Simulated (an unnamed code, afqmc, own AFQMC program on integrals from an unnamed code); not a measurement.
# What PBE and CCSD(T) cost for C2H6AlBrO

C2H6AlBrO has 11 atoms, and is taken here as neutral and with spin multiplicity 1. A run at the CCSD(T)/def2-QZVPP level (510 basis functions) finished in 1.7 min in the unnamed code, on one NVIDIA H100 GPU and 1 thread of an AMD EPYC 7R13 (Zen 3).

Neighbour distances include: Al–Br 2.27 Å, Al–O 1.70 Å, Al–C 1.95 Å, C–C 1.53 Å. Single points, computed with the unnamed code. Each one ran with one NVIDIA H100 GPU and 1 thread of an AMD EPYC 7R13 (Zen 3).

| Method | Basis | Energy (hartree) | Correlation energy (hartree) | Wall time | Notes |
| --- | --- | --- | --- | --- | --- |
| PBE | def2-TZVP (214 functions) | −2971.12061 | – | 6.5 s | unrestricted |
| r²SCAN | def2-TZVP (214 functions) | −2971.71434 | – | 10 s | unrestricted |
| HF | def2-SVP (122 functions) | −2968.05880 | – | 11 s | unrestricted |
| B3LYP | def2-TZVP (214 functions) | −2971.89824 | – | 9.5 s | unrestricted |
| PBE0 | def2-TZVP (214 functions) | −2971.24945 | – | 11 s | unrestricted |
| ωB97M-V | def2-TZVP (214 functions) | −2971.61301 | – | 12 s | unrestricted |
| B2PLYP | def2-TZVP (214 functions) | −2971.17878 | – | 9.5 s | 22 frozen orbitals; unrestricted |
| CCSD(T) | def2-TZVPP (267 functions) | −2969.54982 | −0.90650 | 8.5 s | 22 frozen orbitals |
| CCSD(T) | def2-QZVPP (510 functions) | −2969.67615 | −0.96901 | 1.7 min | 22 frozen orbitals |

No ratio to PBE/def2-TZVP is drawn for the higher levels, because of different settings or searches for a lower state.

The geometry is the same as above. Single point, computed with afqmc (an in-house AFQMC program). Settings: def2-SVP (122 functions); 30 correlated electrons; integrals made beforehand; AFQMC/CISD (phaseless, with the CISD trial state; statistical error 0.29 millihartree) on one NVIDIA H100 GPU and 2 threads of an AMD EPYC 7R13 (Zen 3). Result: energy −2968.78255 hartree.

The CCSD(T)/def2-QZVPP run was launched with `dft run in.yaml --threads 1 --pin off --events-out ev --progress --plain --max-ram 24576MiB --backend cuda --devices 0, --max-vram 18GiB`.

Times are wall-clock times, each measured once on a shared host, where other jobs can slow it. Other jobs may have used the GPU too. The times of the unnamed code are those of a development build of December 2026. Unless noted, its times include a search for a lower state from other starts. Results belong to these settings; their convergence is not shown here.
